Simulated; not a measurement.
# The cost of calculations on CHBF

CHBF has 4 atoms, and is taken here with a charge of +1 and with spin multiplicity 1. A run at the CCSD(T)/def2-TZVPP level (107 basis functions) finished in 2.2 s, on 2 threads of an Arm Neoverse V1.

Neighbour distances: C–F 1.66 Å, B–F 1.44 Å, C–H 1.12 Å. Single points, run with an electronic-structure code. Settings: def2-TZVPP (107 functions). Each run used 2 threads of an Arm Neoverse V1.

| Method | Energy (hartree) | Correlation energy (hartree) | HOMO–LUMO gap (eV) | Wall time | Notes |
| --- | --- | --- | --- | --- | --- |
| PBE-D4 | −162.64955 | – | – | 1.9 s |  |
| r²SCAN-D4 | −162.74623 | – | – | 3.4 s |  |
| B3LYP-D4 | −162.84910 | – | – | 0.75 s |  |
| PBE0-D4 | −162.65191 | – | 3.19 | 0.75 s |  |
| ωB97M-V | −162.80422 | – | – | 2.5 s |  |
| CCSD(T) | −162.55624 | −0.47946 | – | 2.2 s | 3 frozen orbitals |

On like hardware and at like settings, r²SCAN-D4 took about 1.8 times as long as PBE-D4, ωB97M-V about 1.3 times and CCSD(T) about 1.2 times. No ratio to PBE-D4 is drawn for B3LYP-D4 or PBE0-D4, because of a very short run.

The CCSD(T) run was launched with `dft run in.yaml --threads 2 --pin off --events-out ev --progress --plain --max-ram 4352MiB`.

Times are wall-clock times, each measured once on a host shared with other jobs, which makes it rough. The times of the program are those of a development build of December 2026. Unless noted, its times include a search for a lower state from other starts. The results hold for the settings shown, and need not be converged.
